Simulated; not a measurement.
What PBE and HSE06 cost for Zr7SnO16

The system is a supercell of composition Zr7SnO16 with a charge of +1 per cell. A run at the HSE06 level (24 atoms, 1×1×1 shifted k mesh) finished in 41 s, on 8 threads of an Intel Xeon Platinum 8259CL (Cascade Lake), building on an earlier run. Every run below took under a minute.

Cell: 24 atoms, edges of 7.358 Å, angles of 121°, 121° and 88.2°, 11.55 Å³ per atom. Single points with forces, run with an electronic-structure code. Settings: a 1×1×1 shifted k mesh; spin-polarised; total moment held. Each one ran with 8 threads of an Intel Xeon Platinum 8259CL (Cascade Lake).

Method  Basis                         Gap (eV)  Largest force (eV/Å)  Net moment (μB)  Wall time  Notes
PBE     PAW (an earlier set), 550 eV  0.10      0.014                 1.00             5.1 s
r²SCAN  PAW (an earlier set), 500 eV  0.17      0.322                 1.00             8.8 s
HSE06   PAW (an earlier set), 420 eV  0.87      0.533                 1.00             41 s       started from an earlier run; also populations, field gradients and analysis of states

No ratio to PBE is drawn for r²SCAN or HSE06, since the runs differ in settings. At one k point in this cell, the results of HSE06 may be off.

The HSE06 run was launched with:
    dft run input.yaml --threads 8 --pin off --max-ram 18841MiB --backend cpu --events-out ev --progress --plain --runs-dir out

Times are wall-clock times, each measured once on a host shared with other jobs, which makes it rough. The program was a development build of December 2026, and later builds may differ in speed. With spin, its times can include a search for a lower state. Gaps lie between the cell's highest filled and lowest empty level on the k mesh. The 1×1×1 mesh is coarse, and a denser one would cost more. The results hold for the settings shown, and need not be converged.
